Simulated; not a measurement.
# How long does r²SCAN take for AlSi2NH?

AlSi2NH (SMILES N#[Si][Si]#[Al-2].[H+]) has 5 atoms, and is taken here with a charge of −1 and with spin multiplicity 1. A run at the r²SCAN-D4/def2-SVPD level (100 basis functions) took 2.4 s, on 1 thread of an Intel Xeon at 2.7 GHz. Every run below took under ten seconds.

Neighbour distances: Si–Si 2.24 Å, Al–Si 2.37 Å, Si–N 1.58 Å. No bond of normal length joins AlSi2N and H, which come within 2.11 Å. Single points, computed with an electronic-structure code. Hardware for each run: 1 thread of an Intel Xeon at 2.7 GHz.
- r²SCAN-D4 (def2-SVPD, 100 functions; no search from other starts): 2.4 s; energy −876.24896 hartree, HOMO–LUMO gap 0.80 eV
- HF (STO-3G, 33 functions): 0.28 s; energy −863.99691 hartree

No ratio is drawn from the two times, since the runs differ in settings.

The r²SCAN-D4/def2-SVPD run was launched with `dft run input.yaml --threads 1 --pin off --max-ram 2610MiB --events-out events.jsonl --progress --plain --runs-dir runs`.

Times are wall-clock times, each measured once on a shared host, where other jobs can slow it. The program was a development build of December 2026, and later builds may differ in speed. Unless noted, its times include a search for a lower state from other starts. The results hold for the settings shown, and need not be converged.
